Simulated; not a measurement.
GeNO2F: results and run times by method

GeNO2F (SMILES [F][Ge]1=[O+][N-][O]1) has 5 atoms, and is taken here as neutral and with spin multiplicity 3, which need not be its ground state. A run at the PBE0/def2-TZVPD level (211 basis functions) needed 8.4 s, on 2 threads of an Intel Xeon 6975P-C (Granite Rapids). Every run below took under ten seconds.

Neighbour distances: Ge–F 1.76 Å, Ge–O 2.16 Å, N–O 1.26 Å. Single point, computed with an electronic-structure code. Settings: def2-TZVPD (211 functions); unrestricted. PBE0 took 8.4 s on 2 threads of an Intel Xeon 6975P-C (Granite Rapids). Result: energy −2381.48712 hartree.

Another geometry was used too. Neighbour distances: Ge–F 1.79 Å, Ge–O 2.18 to 2.19 Å, N–O 1.25 Å. Single point, run with an electronic-structure code. Settings: def2-SVP (88 functions); unrestricted; no search from other starts. r²SCAN-D4 took 1.8 s on 2 threads of an Intel Xeon 6975P-C (Granite Rapids). Result: energy −2381.27737 hartree.

The PBE0/def2-TZVPD run was launched with:
    dft run input.yaml --threads 2 --pin off --max-ram 4350MiB --events-out events.jsonl --progress --plain --runs-dir runs

Each time is the wall time of a single run on a shared host, where other jobs can slow it. The times of the program are those of a development build of December 2026. Unless noted, its times include a search for a lower state from other starts. Results belong to these settings; their convergence is not shown here.
